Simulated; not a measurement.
# The cost of calculations on GaBSiH4O2

GaBSiH4O2 has 9 atoms, and is taken here as neutral and with spin multiplicity 1. A run at the CCSD(T)/def2-SVP level (112 basis functions) took 7.8 s, on 2 threads of an Intel Xeon 6975P-C (Granite Rapids). Every run below took under ten seconds.

Neighbour distances include: Ga–O 1.85 Å, Si–O 1.67 Å, B–O 1.34 to 1.38 Å, Si–H 1.49 Å. Single points, run with an electronic-structure code. Each one ran with 2 threads of an Intel Xeon 6975P-C (Granite Rapids).

| Method | Basis | Energy (hartree) | Correlation energy (hartree) | HOMO–LUMO gap (eV) | Dipole (D) | Wall time | Notes |
| --- | --- | --- | --- | --- | --- | --- | --- |
| PBE0 | def2-TZVPD (250 functions) | −2391.72734 | – | 5.92 | 1.40 | 7.2 s | also forces |
| MP2 | def2-TZVPP (239 functions) | −2390.08475 | −0.88580 | – | – | 4.8 s | 17 frozen orbitals |
| CCSD(T) | def2-SVP (112 functions) | −2389.41374 | −0.78546 | – | – | 7.8 s | 17 frozen orbitals |

No ratio to PBE0/def2-TZVPD is drawn for MP2/def2-TZVPP or CCSD(T)/def2-SVP, since the runs differ in settings.

Another geometry was used too. Neighbour distances include: Ga–O 1.78 Å, Si–O 1.60 Å, B–O 1.34 Å, Si–H 1.46 to 1.47 Å. Single point, run with an electronic-structure code. Settings: def2-SVP (112 functions); no search from other starts. r²SCAN-D4 took 1.4 s on 2 threads of an Intel Xeon 6975P-C (Granite Rapids). Result: energy −2391.60792 hartree, HOMO–LUMO gap 4.85 eV.

The CCSD(T)/def2-SVP run was launched with `dft run input.yaml --threads 2 --pin off --max-ram 4350MiB --events-out events.jsonl --progress --plain --runs-dir runs`.

Times are wall-clock times, each measured once on a shared host, where other jobs can slow it. The times of the program are those of a development build of December 2026. Unless noted, its times include a search for a lower state from other starts. The results hold for the settings shown, and need not be converged.
